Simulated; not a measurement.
# The cost of calculations on CH6HfO3S

CH6HfO3S has 12 atoms, and is taken here as neutral and with spin multiplicity 1. A geometry optimisation at the PBE0-D4/def2-TZVP level (237 basis functions) finished in 1.9 min, on 4 threads of an Arm Neoverse V2.

Neighbour distances at the start include: Hf–S 2.39 Å, Hf–O 1.86 to 1.87 Å, Hf–C 2.89 Å, C–S 1.85 Å. Geometry optimisation, run with an electronic-structure code. Settings: def2-TZVP (237 functions); core potential. PBE0-D4 took 1.9 min on 4 threads of an Arm Neoverse V2. Result: energy −713.54605 hartree, dipole 3.06 D.

The geometry is the same as at the start above. Single point, computed with an electronic-structure code. Settings: def2-SVP (136 functions); no search from other starts; core potential. r²SCAN-D4 took 4.2 s on 2 threads of an Arm Neoverse V1. Result: energy −713.34193 hartree, HOMO–LUMO gap 4.98 eV.

The PBE0-D4/def2-TZVP run was launched with `dft run in.yaml --threads 4 --pin off --events-out ev --progress --plain --max-ram 11315MiB`.

Each time is the wall time of a single run on a shared host, where other jobs can slow it. The program was a development build of December 2026, and later builds may differ in speed. Unless noted, its times include a search for a lower state from other starts. Results belong to these settings; their convergence is not shown here.
